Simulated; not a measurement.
# What PBE and CCSD(T) cost for C2H4AlN

C2H4AlN has 8 atoms, and is taken here with a charge of +1 and with spin multiplicity 2. A run at the CCSD(T)/def2-QZVPP level (361 basis functions) finished in 55 s, on one NVIDIA H100 GPU and 2 threads of an AMD EPYC 7R13 (Zen 3). Every run below took under a minute.

Neighbour distances: Al–C 1.94 Å, C–N 1.15 Å, Al–H 1.58 Å, C–H 1.09 to 1.10 Å. Single points, run with an electronic-structure code. Settings: unrestricted.

| Method | Basis | Energy (hartree) | Correlation energy (hartree) | Wall time | Hardware | Notes |
| --- | --- | --- | --- | --- | --- | --- |
| PBE-D4 | def2-TZVPP (191 functions) | −375.16081 | – | 8.0 s | 2 threads, AMD EPYC 7R13 (Zen 3) |  |
| r²SCAN-D4 | def2-TZVPP (191 functions) | −375.35649 | – | 13 s | 2 threads, AMD EPYC 7R13 (Zen 3) |  |
| B3LYP-D4 | def2-TZVPP (191 functions) | −375.49367 | – | 6.5 s | 2 threads, AMD EPYC 7R13 (Zen 3) |  |
| PBE0-D4 | def2-TZVPP (191 functions) | −375.17798 | – | 6.5 s | 2 threads, AMD EPYC 7R13 (Zen 3) |  |
| ωB97M-V | def2-TZVPP (191 functions) | −375.37621 | – | 15 s | 2 threads, AMD EPYC 7R13 (Zen 3) |  |
| B2PLYP | def2-TZVPP (191 functions) | −375.22640 | – | 15 s | 2 threads, AMD EPYC 7R13 (Zen 3) | 8 frozen orbitals |
| CCSD(T) | def2-TZVPP (191 functions) | −374.73079 | −0.61004 | 6.0 s | 1 × NVIDIA H100 + 2 threads, AMD EPYC 7R13 (Zen 3) | 8 frozen orbitals |
| CCSD(T) | def2-QZVPP (361 functions) | −374.77561 | −0.64184 | 55 s | 1 × NVIDIA H100 + 2 threads, AMD EPYC 7R13 (Zen 3) | 8 frozen orbitals |

No ratio to PBE-D4/def2-TZVPP is drawn for the higher levels, because of different hardware or settings or searches for a lower state.

The CCSD(T)/def2-QZVPP run was launched with `dft run in.yaml --threads 2 --pin off --events-out ev --progress --plain --max-ram 22528MiB --backend cuda --devices 0, --max-vram 18GiB`.

Times are wall-clock times, each measured once on a shared host, where other jobs can slow it. Other jobs may have used the GPU too. The program was a development build of December 2026, and later builds may differ in speed. Unless noted, its times include a search for a lower state from other starts. The results hold for the settings shown, and need not be converged.
